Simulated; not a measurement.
# C3H6AuN at 3 levels of theory: results, times and hardware

C3H6AuN has 11 atoms, and is taken here with a charge of −1 and with spin multiplicity 2. A run at the PBE0-D4/def2-TZVPD level (245 basis functions) needed 29 s, on 4 threads of an Arm Neoverse V1, building on an earlier run. Every run below took under a minute.

Neighbour distances include: Au–N 2.06 Å, Au–C 2.02 Å, C–N 1.16 Å, C–C 1.45 Å. Single points, run with an electronic-structure code. Settings: def2-TZVPD (245 functions); unrestricted; no search from other starts; core potential; started from an earlier run. Each run used 4 threads of an Arm Neoverse V1.

| Method | Energy (hartree) | Wall time |
| --- | --- | --- |
| PBE-D4 | −308.30519 | 26 s |
| r²SCAN-D4 | −308.43256 | 44 s |
| PBE0-D4 | −308.26325 | 29 s |

No ratio to PBE-D4 is drawn for r²SCAN-D4 or PBE0-D4, because of a start from an earlier run. The highest filled level lies above zero in at least one run, where the extra charge is then held only by the finite basis.

The PBE0-D4 run was launched with `dft run in.yaml --threads 4 --pin off --events-out ev --progress --plain --max-ram 3916MiB`.

Times are wall-clock times, each measured once on a shared host, where other jobs can slow it. The program was a development build of December 2026, and later builds may differ in speed. The results hold for the settings shown, and need not be converged.
